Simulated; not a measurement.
# C2H4AlP at 2 levels of theory: results, times and hardware

C2H4AlP (SMILES C1=[C]2[AlH2-][PH+]12) has 8 atoms, and is taken here as neutral and with spin multiplicity 1. A run at the r²SCAN-D4/def2-SVP level (84 basis functions) needed 2.1 s, on 2 threads of an Intel Xeon at 2.5 GHz (Skylake/Cascade Lake). Every run below took under ten seconds.

Neighbour distances include: Al–P 2.50 Å, C–P 1.85 to 2.07 Å, Al–C 2.00 Å, C–C 1.29 Å. Single points, computed with an electronic-structure code. Hardware for each run: 2 threads of an Intel Xeon at 2.5 GHz (Skylake/Cascade Lake).

| Method | Basis | Energy (hartree) | HOMO–LUMO gap (eV) | Wall time | Notes |
| --- | --- | --- | --- | --- | --- |
| r²SCAN-D4 | def2-SVP (84 functions) | −661.97382 | 4.92 | 2.1 s | no search from other starts |
| HF | STO-3G (32 functions) | −652.95707 | – | 0.31 s |  |

No cost ratio is given, since the runs differ in settings.

The r²SCAN-D4/def2-SVP run was launched with `dft run input.yaml --threads 2 --pin off --max-ram 4350MiB --events-out events.jsonl --progress --plain --runs-dir runs`.

Times are wall-clock times, each measured once on a shared host, where other jobs can slow it. The times of the program are those of a development build of December 2026. Unless noted, its times include a search for a lower state from other starts. The results hold for the settings shown, and need not be converged.
